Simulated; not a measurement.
# How long does CCSD(T) take for C4H5ClO3?

C4H5ClO3 (SMILES O=C1OCC(CCl)O1) has 13 atoms, and is taken here as neutral and with spin multiplicity 1. A run at the CCSD(T)/def2-SVP level (141 basis functions) took 27 s, on 4 threads of an Arm Neoverse V2. Every run below took under a minute.

Neighbour distances: C–Cl 1.78 Å, C–O 1.18 to 1.41 Å, C–C 1.51 to 1.54 Å, C–H 1.10 Å. Single points, computed with an electronic-structure code. Each run used 4 threads of an Arm Neoverse V2.
- MP2 (def2-TZVPP, 329 functions; 12 frozen orbitals): 7.8 s; energy −840.17807 hartree, correlation energy −1.52342 hartree
- CCSD(T) (def2-SVP, 141 functions; 12 frozen orbitals): 27 s; energy −839.33856 hartree, correlation energy −1.29006 hartree

No ratio is drawn from the two times, since the runs differ in settings.

Another geometry was used too. Neighbour distances: C–Cl 1.78 Å, C–O 1.18 to 1.42 Å, C–C 1.53 to 1.54 Å, C–H 1.09 Å. Single point, run with an electronic-structure code. Settings: def2-SVP (141 functions); no search from other starts. r²SCAN-D4 took 1.8 s on 4 threads of an Arm Neoverse V2. Result: energy −840.66401 hartree.

The CCSD(T)/def2-SVP run was launched with `dft run input.yaml --threads 4 --pin off --max-ram 7830MiB --events-out events.jsonl --progress --plain --runs-dir runs`.

Times are wall-clock times, each measured once on a shared host, where other jobs can slow it. The times of the program are those of a development build of December 2026. Unless noted, its times include a search for a lower state from other starts. The results hold for the settings shown, and need not be converged.
